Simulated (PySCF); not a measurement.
# C7H8: results and run times by method

C7H8 (SMILES C#CC(C)=C=CC) has 15 atoms, and is taken here as neutral and with spin multiplicity 1. An NMR calculation at the PBE0/pcSseg-1 level (159 basis functions) needed 20 s in PySCF, on 1 thread of an Arm Neoverse V2. Every run below took under a minute.

Neighbour distances: C–C 1.20 to 1.51 Å, C–H 1.05 to 1.09 Å. NMR calculations with field gradients, computed with PySCF 2.14.0 (with in-house routines). Settings: density fitting. Hardware for each run: 1 thread of an Arm Neoverse V2.
- HSE06 (pcseg-1, 138 functions): 22 s; mean C shielding 109.0 ppm, mean H shielding 29.39 ppm, HOMO–LUMO gap 5.56 eV
- PBE0 (pcSseg-1, 159 functions; also fields on a grid): 20 s; mean C shielding 97.9 ppm, mean H shielding 29.28 ppm, HOMO–LUMO gap 6.33 eV
- ωB97X-D (ANO-RCC-VDZP, 138 functions): 37 s; mean C shielding 107.7 ppm, mean H shielding 29.43 ppm, HOMO–LUMO gap 9.74 eV

No ratio to HSE06/pcseg-1 is drawn for PBE0/pcSseg-1 or ωB97X-D/ANO-RCC-VDZP, since the runs differ in settings.

Times are wall-clock times, each measured once on a shared host, where other jobs can slow it. Results belong to these settings; their convergence is not shown here.
